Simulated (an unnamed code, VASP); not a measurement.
# What r²SCAN cost for TlP3Te2

The system is a crystal of composition TlP3Te2. A relaxation of cell and atoms at the r²SCAN+rVV10 level (6 atoms, 6×6×2 k mesh) took 59 min in VASP, with 1 MPI rank on an AMD EPYC (Zen 5).

Starting cell: 6 atoms, space group P3m1, edges of 4.375, 4.375 and 10.897 Å, angles of 90°, 90° and 120°, 30.11 Å³ per atom. Relaxation of cell and atoms, computed with VASP 6.6.1. Settings: plane waves to 550 eV with PAW (P, Te, Tl_d); a 6×6×2 k mesh; no spin polarisation. r²SCAN+rVV10 took 59 min with 1 MPI rank on an AMD EPYC (Zen 5). Result: relaxed volume 30.49 Å³/atom, no gap.

The time of r²SCAN+rVV10 includes a first relaxation with PBE, which took 8.4 min.

Starting cell: 6 atoms, space group P1, edges of 4.358, 4.369 and 10.770 Å, angles of 89.9°, 90.2° and 120.6°, 29.41 Å³ per atom. Relaxation of cell and atoms, run with the unnamed code. Settings: plane waves to 420 eV with PAW; a 6×6×2 k mesh; no spin polarisation; PBEsol. Result: relaxed volume 22.38 Å³/atom, no gap.

Each step of the r²SCAN+rVV10 run was launched with `mpirun -np 1 vasp_std > vasp.out`.

Each time is the wall time of a single run on a host shared with other jobs, which makes it rough. The unnamed code was a development build of December 2026. The results hold for the settings shown, and need not be converged.
